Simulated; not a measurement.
# Si30: results and run times by method

The system is a supercell of composition Si30 with a charge of −2 per cell. A run at the HSE06 level (30 atoms, 1×1×1 shifted k mesh) took 23 s, on one NVIDIA H100 GPU and 2 threads of an AMD EPYC 7R13 (Zen 3), building on an earlier run. Every run below took under a minute.

Cell: 30 atoms, edges of 9.474 Å, angles of 109.5°, 21.82 Å³ per atom. Single points with forces, computed with an electronic-structure code. Settings: no spin polarisation. Each run used one NVIDIA H100 GPU and 2 threads of an AMD EPYC 7R13 (Zen 3).
- LDA (plane waves to 420 eV with PAW; 1×1×1 shifted mesh): 2.0 s; gap 0.63 eV, largest force 0.125 eV/Å
- PBE (plane waves to 420 eV with PAW; 1×1×1 mesh; started from an earlier run): 2.4 s; gap 0.72 eV, largest force 0.323 eV/Å
- r²SCAN (plane waves to 500 eV with PAW; 1×1×1 shifted mesh): 3.4 s; gap 0.68 eV, largest force 0.167 eV/Å
- HSE06 (plane waves to 420 eV with PAW; 1×1×1 shifted mesh; started from an earlier run; also populations and analysis of states): 23 s; largest force 0.125 eV/Å

No ratio to PBE is drawn for r²SCAN or HSE06, since the runs differ in settings. At one k point in this cell, the results of HSE06 may be off.

Times are wall-clock times, each measured once on a shared host, where other jobs can slow it. Other jobs may have used the GPU too. The times of the program are those of a development build of December 2026. Gaps lie between the cell's highest filled and lowest empty level on the k mesh. The 1×1×1 mesh is coarse, and a denser one would cost more. The results hold for the settings shown, and need not be converged.
